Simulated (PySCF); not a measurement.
# C7H12O at 2 levels of theory: results, times and hardware

C7H12O (SMILES OCC1C2CCCC12) has 20 atoms, and is taken here as neutral and with spin multiplicity 1. An NMR calculation at the PBE0/pcSseg-1 level (196 basis functions) finished in 36 s in PySCF, on 1 thread of an Arm Neoverse V1.

Neighbour distances: C–O 1.41 Å, C–C 1.50 to 1.54 Å, O–H 0.96 Å, C–H 1.08 to 1.10 Å. NMR calculations with field gradients, computed with PySCF 2.14.0 (with in-house routines). Settings: pcSseg-1 (196 functions); density fitting. Each run used 1 thread of an Arm Neoverse V1.
- B97-D: 46 s; mean C shielding 146.0 ppm, mean H shielding 30.11 ppm, HOMO–LUMO gap 6.52 eV
- PBE0 (also fields on a grid): 36 s; mean C shielding 152.8 ppm, mean H shielding 30.04 ppm, HOMO–LUMO gap 8.82 eV

No cost ratio is given, since the runs differ in settings.

Each time is the wall time of a single run on a host shared with other jobs, which makes it rough. The results hold for the settings shown, and need not be converged.
